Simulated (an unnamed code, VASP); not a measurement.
# The cost of calculations on BaWO4

The system is a periodic cell of composition BaWO4. A relaxation of cell and atoms at the r²SCAN+rVV10 level (6 atoms, 6×6×6 k mesh) finished in 2.2 h in VASP, with 1 MPI rank on an Intel Xeon.

Starting cell: 6 atoms, edges of 5.289 Å, angles of 96.8°, 116.3° and 116°, 18.32 Å³ per atom. Relaxation of cell and atoms, computed with VASP 6.6.1. Settings: plane waves to 660 eV with PAW (Ba_sv, O, W_sv); a 6×6×6 k mesh; no spin polarisation. r²SCAN+rVV10 took 2.2 h with 1 MPI rank on an Intel Xeon. Result: relaxed volume 18.60 Å³/atom, gap 5.07 eV.

The time of r²SCAN+rVV10 includes a first relaxation with PBE, which took 35 min.

Starting cell: 6 atoms, edges of 5.222, 5.292 and 5.317 Å, angles of 96.4°, 116.2° and 115.9°, 18.32 Å³ per atom. Relaxation of cell and atoms, computed with the unnamed code. Settings: plane waves to 420 eV with PAW; a 4×4×4 k mesh; no spin polarisation; PBEsol. Result: relaxed volume 18.31 Å³/atom, gap 4.72 eV.

Each step of the r²SCAN+rVV10 run was launched with `mpirun -np 1 vasp_std > vasp.out`.

Each time is the wall time of a single run on a shared host, where other jobs can slow it. The unnamed code was a development build of December 2026. Gaps are read on the k mesh, which can miss the band edges. The results hold for the settings shown, and need not be converged.
